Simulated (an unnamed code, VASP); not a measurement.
# Ca5CdF12: results and run times by method

The system is an interface cell of composition Ca5CdF12. A run at the HSE06 level (18 atoms, 4×4×1 k mesh) finished in 36 s in the unnamed code, on 7 threads of an Arm Neoverse V2.

Cell: 18 atoms, edges of 3.833, 3.833 and 16.232 Å, angles of 90°. Single points with forces, populations and analysis of states, run with the unnamed code. Settings: a 4×4×1 k mesh; no spin polarisation. Each run used 7 threads of an Arm Neoverse V2.
- r²SCAN (plane waves to 500 eV with PAW): 4.6 s; gap 5.52 eV, largest force 0.044 eV/Å
- HSE06 (plane waves to 420 eV with PAW): 36 s; gap 6.93 eV, largest force 0.033 eV/Å

No ratio is drawn from the two times, since the runs differ in settings.

The cell is the same as above. Single points with forces and stress, computed with VASP 6.6.1. Settings: no spin polarisation. Each one ran with 1 MPI rank on an AMD EPYC (Zen 5).
- PBEsol (plane waves to 520 eV with PAW (Ca_sv, Cd, F); 6×6×1 mesh): gap 4.66 eV, largest force 0.021 eV/Å
- r²SCAN (plane waves to 580 eV with PAW (Ca_sv, Cd, F); 4×4×1 mesh; also fields on a grid): gap 5.49 eV, largest force 0.033 eV/Å

The HSE06 run was launched with `dft run in.yaml --threads 7 --pin off --max-ram 13300MiB --runs-dir r --events-out ev --progress --plain`.

Times are wall-clock times, each measured once on a shared host, where other jobs can slow it. The times of the unnamed code are those of a development build of December 2026. Gaps lie between the cell's highest filled and lowest empty level on the k mesh. Results belong to these settings; their convergence is not shown here.
